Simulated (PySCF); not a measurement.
# C6H6: results and run times by method

C6H6 (SMILES C#CC=C1CC1) has 12 atoms, and is taken here as neutral and with spin multiplicity 1. An NMR calculation at the PBE0/pcSseg-1 level (132 basis functions) finished in 11 s in PySCF, on 1 thread of an Arm Neoverse V2. Every run below took under a minute.

Neighbour distances: C–C 1.20 to 1.52 Å, C–H 1.05 to 1.08 Å. NMR calculations, run with PySCF 2.14.0 (with in-house routines). Settings: density fitting. Hardware for each run: 1 thread of an Arm Neoverse V2.
- CAM-B3LYP (def2-SVP, 114 functions): 12 s; mean C shielding 127.5 ppm, mean H shielding 29.80 ppm, HOMO–LUMO gap 8.50 eV
- PBE0 (pcSseg-1, 132 functions; also field gradients): 11 s; mean C shielding 113.2 ppm, mean H shielding 29.39 ppm, HOMO–LUMO gap 6.10 eV
- ωB97X (pcSseg-1, 132 functions; continuum solvent, chloroform; also field gradients): 14 s; mean C shielding 116.4 ppm, mean H shielding 29.41 ppm, HOMO–LUMO gap 10.51 eV

No ratio to CAM-B3LYP/def2-SVP is drawn for PBE0/pcSseg-1 or ωB97X/pcSseg-1, since the runs differ in settings.

Times are wall-clock times, each measured once on a host shared with other jobs, which makes it rough. Results belong to these settings; their convergence is not shown here.
